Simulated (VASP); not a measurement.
# Si8H4O4 at 2 levels of theory: results, times and hardware

The system is a slab of composition Si8H4O4. A run at the HSE06 level (16 atoms, 4×3×1 k mesh) needed 15 min in VASP, on one NVIDIA H100 GPU and 4 MPI ranks on an AMD EPYC 7R13 (Zen 3).

Cell: 16 atoms, edges of 3.842, 5.433 and 21.262 Å, angles of 90°. Single points with forces and stress, run with VASP 6.6.1. Settings: plane waves to 520 eV with PAW (H, O, Si); no spin polarisation.
- PBEsol (6×4×1 mesh): 8.6 min with 1 MPI rank on an Intel Xeon Platinum 8375C (Ice Lake); gap 1.03 eV, largest force 0.127 eV/Å
- HSE06 (4×3×1 mesh; PRECFOCK = Fast): 15 min on one NVIDIA H100 GPU and 4 MPI ranks on an AMD EPYC 7R13 (Zen 3); gap 1.80 eV, largest force 0.707 eV/Å

No cost ratio is given, since the runs differ in hardware and settings. The time of HSE06 includes a first step with PBE, which took 52 s. A busy host probably lengthened the run of HSE06.

Each step of the HSE06 run was launched with `mpirun -np 4 vasp_std > vasp.out`.

Times are wall-clock times, each measured once on a host shared with other jobs, which makes it rough. Other jobs may have used the GPU too. Gaps lie between the cell's highest filled and lowest empty level on the k mesh. The results hold for the settings shown, and need not be converged.
